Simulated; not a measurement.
# What PBE and CCSD(T) cost for C6H18AlN

C6H18AlN has 26 atoms, and is taken here as neutral and with spin multiplicity 1. A run at the CCSD(T)/def2-TZVPP level needed 29 s, on one NVIDIA H100 GPU and 4 threads of an AMD EPYC 7R13 (Zen 3). Every run below took under a minute.

Neighbour distances include: Al–N 1.94 Å, Al–C 1.97 to 2.18 Å, C–C 1.53 Å, Al–H 1.80 Å. The geometry comes from a search for a transition state. Single points, run with an electronic-structure code. Settings: def2-TZVPP. Each run used one NVIDIA H100 GPU and 4 threads of an AMD EPYC 7R13 (Zen 3).

| Method | Energy (hartree) | Dipole (D) | Wall time | Notes |
| --- | --- | --- | --- | --- |
| PBE-D4 | −536.24010 | 2.02 | 2.1 s | also forces |
| r²SCAN-D4 | −536.57080 | 2.08 | 2.5 s | also forces |
| B3LYP-D4 | −536.84781 | 2.06 | 2.6 s | also forces |
| PBE0-D4 | −536.31221 | 2.05 | 2.4 s | also forces |
| ωB97M-V | −536.57618 | 2.09 | 3.6 s | also forces |
| PBE-QIDH | −536.16873 | – | 3.7 s |  |
| MP2 | −535.55061 | – | 1.9 s |  |
| CCSD(T) | −535.69782 | – | 29 s |  |

No ratio to PBE-D4 is drawn for the higher levels, because of different settings or a GPU on a shared host.

Each time is the wall time of a single run on a host shared with other jobs, which makes it rough. Other jobs may have used the GPU too. The times of the program are those of a development build of December 2026. Unless noted, its times include a search for a lower state from other starts. Results belong to these settings; their convergence is not shown here.
